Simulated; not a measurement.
Timings for GeH3O2ClF2: BLYP and PBE0

GeH3O2ClF2 has 9 atoms, and is taken here as neutral and with spin multiplicity 1. A geometry optimisation at the PBE0/def2-SVP level (121 basis functions) needed 27 s, on 4 threads of an Intel Xeon Platinum 8259CL (Cascade Lake).

Neighbour distances at the start: Ge–Cl 2.10 Å, Ge–F 1.70 to 1.72 Å, Ge–O 1.75 Å, O–H 0.97 to 0.98 Å. No bond of normal length joins GeHOClF2 and H2O, which come within 2.12 Å. Geometry optimisation, run with an electronic-structure code. Settings: def2-SVP (121 functions). PBE0 took 27 s on 4 threads of an Intel Xeon Platinum 8259CL (Cascade Lake). Result: energy −2887.85290 hartree, dipole 3.77 D.

Neighbour distances at the start: Ge–Cl 2.20 Å, Ge–F 1.73 to 1.75 Å, Ge–O 1.78 Å, O–H 0.98 to 0.99 Å. No bond of normal length joins GeHOClF2 and H2O, which come within 2.25 Å. Geometry optimisation, computed with an electronic-structure code. Settings: def2-SVP (121 functions). BLYP-D4 took 16 s on 4 threads of an Arm Neoverse V1. Result: energy −2888.62657 hartree, dipole 3.79 D.

The PBE0 run was launched with:
    dft run input.yaml --threads 4 --pin off --max-ram 5120MiB --backend cpu --events-out ev --progress --plain --runs-dir out

Times are wall-clock times, each measured once on a host shared with other jobs, which makes it rough. The times of the program are those of a development build of December 2026. Unless noted, its times include a search for a lower state from other starts. The results hold for the settings shown, and need not be converged.
